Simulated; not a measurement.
C4H10OSi: results and run times by method

C4H10OSi (SMILES CC1([SiH3])CCO1) has 16 atoms, and is taken here as neutral and with spin multiplicity 1. A run at the CCSD(T)/def2-SVP level (138 basis functions) finished in 11 s, on 2 threads of an Intel Xeon 6975P-C (Granite Rapids). Every run below took under a minute.

Neighbour distances include: Si–C 1.91 Å, C–O 1.44 to 1.47 Å, C–C 1.51 to 1.55 Å, Si–H 1.49 to 1.50 Å. Single points, computed with an electronic-structure code. Hardware for each run: 2 threads of an Intel Xeon 6975P-C (Granite Rapids).

Method   Basis                       Energy (hartree)  Correlation energy (hartree)  Wall time  Notes
MP2      def2-TZVPP (337 functions)  −522.18416        −1.04721                      7.8 s      10 frozen orbitals
CCSD(T)  def2-SVP (138 functions)    −521.71985        −0.94695                      11 s       10 frozen orbitals

No ratio is drawn from the two times, since the runs differ in settings.

Another geometry was used too. Neighbour distances include: Si–C 1.91 Å, C–O 1.42 to 1.46 Å, C–C 1.52 to 1.54 Å, Si–H 1.46 to 1.47 Å. Single point, run with an electronic-structure code. Settings: def2-SVP (138 functions); no search from other starts. r²SCAN-D4 took 1.6 s on 2 threads of an Intel Xeon 6975P-C (Granite Rapids). Result: energy −522.68112 hartree, HOMO–LUMO gap 6.00 eV.

The CCSD(T)/def2-SVP run was launched with:
    dft run input.yaml --threads 2 --pin off --max-ram 5220MiB --events-out events.jsonl --progress --plain --runs-dir runs

Each time is the wall time of a single run on a shared host, where other jobs can slow it. The program was a development build of December 2026, and later builds may differ in speed. Unless noted, its times include a search for a lower state from other starts. The results hold for the settings shown, and need not be converged.
